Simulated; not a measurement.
# Timings for C5H9Al: r²SCAN, CCSD(T) and more

C5H9Al (SMILES CC1C=[CH][AlH][CH2]1) has 15 atoms, and is taken here as neutral and with spin multiplicity 1. A run at the CCSD(T)/def2-SVP level (133 basis functions) finished in 7.5 s, on 4 threads of an Intel Xeon Platinum 8375C (Ice Lake).

Neighbour distances: Al–C 1.94 to 1.98 Å, C–C 1.36 to 1.55 Å, Al–H 1.60 Å, C–H 1.10 to 1.12 Å. Single points, run with an electronic-structure code. Each run used 4 threads of an Intel Xeon Platinum 8375C (Ice Lake).

| Method | Basis | Energy (hartree) | Correlation energy (hartree) | Wall time | Notes |
| --- | --- | --- | --- | --- | --- |
| MP2 | def2-TZVPP (323 functions) | −437.45931 | −0.91403 | 5.4 s | 10 frozen orbitals |
| CCSD(T) | def2-SVP (133 functions) | −437.09669 | −0.84482 | 7.5 s | 10 frozen orbitals |

No cost ratio is given, since the runs differ in settings.

Another geometry was used too. Neighbour distances: Al–C 1.96 to 1.99 Å, C–C 1.34 to 1.55 Å, Al–H 1.54 Å, C–H 1.09 to 1.10 Å. Single point, run with an electronic-structure code. Settings: def2-SVP (133 functions); no search from other starts. r²SCAN-D4 took 1.2 s on 4 threads of an Intel Xeon Platinum 8375C (Ice Lake). Result: energy −437.97889 hartree.

The CCSD(T)/def2-SVP run was launched with `dft run input.yaml --threads 4 --pin off --max-ram 7830MiB --events-out events.jsonl --progress --plain --runs-dir runs`.

Each time is the wall time of a single run on a host shared with other jobs, which makes it rough. The program was a development build of December 2026, and later builds may differ in speed. Unless noted, its times include a search for a lower state from other starts. Results belong to these settings; their convergence is not shown here.
